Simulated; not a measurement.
# C5H9N3: results and run times by method

C5H9N3 (SMILES Cc1c(N)cnn1C) has 17 atoms, and is taken here as neutral and with spin multiplicity 1. A run at the r²SCAN-D4/def2-SVP level (157 basis functions) took 0.68 s, on 4 threads of an AMD EPYC 9R45 (Zen 5).

Neighbour distances include: N–N 1.33 Å, C–N 1.32 to 1.43 Å, C–C 1.39 to 1.49 Å, N–H 1.01 Å. Single points, computed with an electronic-structure code. Each one ran with 4 threads of an AMD EPYC 9R45 (Zen 5).

| Method | Basis | Energy (hartree) | Wall time | Notes |
| --- | --- | --- | --- | --- |
| r²SCAN-D4 | def2-SVP (157 functions) | −359.71541 | 0.68 s | no search from other starts |
| HF | STO-3G (49 functions) | −353.45304 | 0.12 s |  |

No ratio is drawn from the two times, since the runs differ in settings.

The r²SCAN-D4/def2-SVP run was launched with `dft run input.yaml --threads 4 --pin off --max-ram 7830MiB --events-out events.jsonl --progress --plain --runs-dir runs`.

Times are wall-clock times, each measured once on a host shared with other jobs, which makes it rough. The program was a development build of December 2026, and later builds may differ in speed. Unless noted, its times include a search for a lower state from other starts. Results belong to these settings; their convergence is not shown here.
